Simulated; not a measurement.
# The cost of calculations on C6H3FHf

C6H3FHf (SMILES C#[C][Hf]([F])([C]#C)[C]#C) has 11 atoms, and is taken here as neutral and with spin multiplicity 1. A run at the CCSD(T)/def2-SVP level (145 basis functions) took 48 s, on 4 threads of an Arm Neoverse V1. Every run below took under a minute.

Neighbour distances: Hf–F 1.89 Å, Hf–C 2.17 Å, C–C 1.22 Å, C–H 1.07 Å. Single points, run with an electronic-structure code. Settings: core potential. Hardware for each run: 4 threads of an Arm Neoverse V1.

| Method | Basis | Energy (hartree) | Correlation energy (hartree) | HOMO–LUMO gap (eV) | Dipole (D) | Wall time | Notes |
| --- | --- | --- | --- | --- | --- | --- | --- |
| BLYP-D4 | def2-TZVPP (315 functions) | −378.29039 | – | 4.00 | – | 4.3 s |  |
| revPBE-D4 | def2-TZVPP (315 functions) | −378.34220 | – | 4.07 | – | 3.7 s |  |
| B97M-V | def2-TZVPP (315 functions) | −378.34898 | – | 4.43 | – | 18 s |  |
| r²SCAN-D4 | def2-TZVPP (315 functions) | −378.20608 | – | 4.43 | 1.58 | 9.5 s | also forces |
| HSE06-D4 | def2-TZVPP (315 functions) | −377.94427 | – | 5.22 | – | 7.0 s |  |
| PBE0-D4 | def2-TZVPP (315 functions) | −377.96263 | – | 5.99 | – | 5.5 s |  |
| r²SCAN0-D4 | def2-TZVPP (315 functions) | −378.11050 | – | 6.25 | – | 11 s |  |
| PBE-QIDH | def2-TZVPP (315 functions) | −377.82469 | – | – | – | 13 s | 7 frozen orbitals |
| MP2 | def2-TZVPP (315 functions) | −377.41039 | −1.45048 | – | – | 8.0 s | 7 frozen orbitals |
| RPA@PBE | def2-TZVPP (315 functions) | −378.10143 | −2.23717 | – | – | 15 s | 7 frozen orbitals |
| CCSD(T) | def2-SVP (145 functions) | −376.76474 | −1.21806 | – | – | 48 s | 7 frozen orbitals |

On like hardware and at like settings, PBE-QIDH/def2-TZVPP took about 2.9 times as long as BLYP-D4/def2-TZVPP, MP2/def2-TZVPP about 1.9 times and RPA@PBE/def2-TZVPP about 3.5 times. No ratio to BLYP-D4/def2-TZVPP is drawn for r²SCAN-D4/def2-TZVPP or CCSD(T)/def2-SVP, since the runs differ in settings.

The CCSD(T)/def2-SVP run was launched with `dft run in.yaml --threads 4 --pin off --events-out ev --progress --plain --max-ram 11315MiB`.

Times are wall-clock times, each measured once on a shared host, where other jobs can slow it. The program was a development build of December 2026, and later builds may differ in speed. Unless noted, its times include a search for a lower state from other starts. The results hold for the settings shown, and need not be converged.
